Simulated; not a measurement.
# What HF and r²SCAN cost for C4H11GaO

C4H11GaO has 17 atoms, and is taken here as neutral and with spin multiplicity 1. A run at the r²SCAN-D4/def2-SVP level (157 basis functions) finished in 6.0 s, on 2 threads of an Intel Xeon at 2.5 GHz (Skylake/Cascade Lake). Every run below took under ten seconds.

Neighbour distances include: Ga–O 2.13 Å, Ga–C 2.02 to 2.05 Å, C–O 1.41 to 1.47 Å, C–C 1.53 Å. Single points, computed with an electronic-structure code. Each one ran with 2 threads of an Intel Xeon at 2.5 GHz (Skylake/Cascade Lake).
- r²SCAN-D4 (def2-SVP, 157 functions; no search from other starts): 6.0 s; energy −2158.50724 hartree, HOMO–LUMO gap 5.53 eV
- HF (STO-3G, 54 functions): 1.6 s; energy −2130.73127 hartree

No cost ratio is given, since the runs differ in settings.

The r²SCAN-D4/def2-SVP run was launched with `dft run input.yaml --threads 2 --pin off --max-ram 5220MiB --events-out events.jsonl --progress --plain --runs-dir runs`.

Each time is the wall time of a single run on a shared host, where other jobs can slow it. The times of the program are those of a development build of December 2026. Unless noted, its times include a search for a lower state from other starts. Results belong to these settings; their convergence is not shown here.
